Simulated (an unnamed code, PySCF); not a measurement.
CH5B2Br: results and run times by method

CH5B2Br (SMILES BCBBr) has 9 atoms, and is taken here as neutral and with spin multiplicity 1. A run at the CCSD(T)/def2-SVP level (99 basis functions) finished in 8.4 s in the unnamed code, on 2 threads of an Arm Neoverse V1.

Neighbour distances: B–Br 1.92 Å, B–C 1.56 Å, C–H 1.10 to 1.12 Å, B–H 1.21 to 1.22 Å. Single points, computed with the unnamed code. Each one ran with 2 threads of an Arm Neoverse V1.

Method   Basis                       Energy (hartree)  Correlation energy (hartree)  HOMO–LUMO gap (eV)  Dipole (D)  Wall time  Notes
PBE0     def2-TZVPD (213 functions)  −2664.58418       –                             5.94                1.36        8.1 s      also forces
MP2      def2-TZVPP (211 functions)  −2663.26304       −0.65032                      –                   –           4.8 s      12 frozen orbitals
CCSD(T)  def2-SVP (99 functions)     −2662.79823       −0.59622                      –                   –           8.4 s      12 frozen orbitals

No ratio to PBE0/def2-TZVPD is drawn for MP2/def2-TZVPP or CCSD(T)/def2-SVP, since the runs differ in settings.

Another geometry was used too. Neighbour distances: B–Br 1.86 Å, B–C 1.57 to 1.58 Å, C–H 1.09 Å, B–H 1.17 Å. TDDFT calculations with polarisability, run with PySCF 2.14.0 (with in-house routines). Settings: density fitting. Each run used 1 thread of an Intel Xeon Platinum 8488C (Sapphire Rapids).

Method  Basis                      Lowest singlet excitation (eV)  HOMO–LUMO gap (eV)  Notes
KT3     STO-3G (38 functions)      4.14                            4.00                6 singlets
PBE0    def2-SVPD (141 functions)  4.46                            5.84                3 singlets; Tamm–Dancoff

Neighbour distances: B–Br 1.86 Å, B–C 1.57 to 1.58 Å, C–H 1.09 Å, B–H 1.17 Å. Single point, run with the unnamed code. Settings: def2-SVP (99 functions); no search from other starts. r²SCAN-D4 took 1.8 s on 2 threads of an Arm Neoverse V1. Result: energy −2664.52439 hartree.

The CCSD(T)/def2-SVP run was launched with:
    dft run input.yaml --threads 2 --pin off --max-ram 4350MiB --events-out events.jsonl --progress --plain --runs-dir runs

Each time is the wall time of a single run on a host shared with other jobs, which makes it rough. The times of the unnamed code are those of a development build of December 2026. Unless noted, its times include a search for a lower state from other starts. Results belong to these settings; their convergence is not shown here.
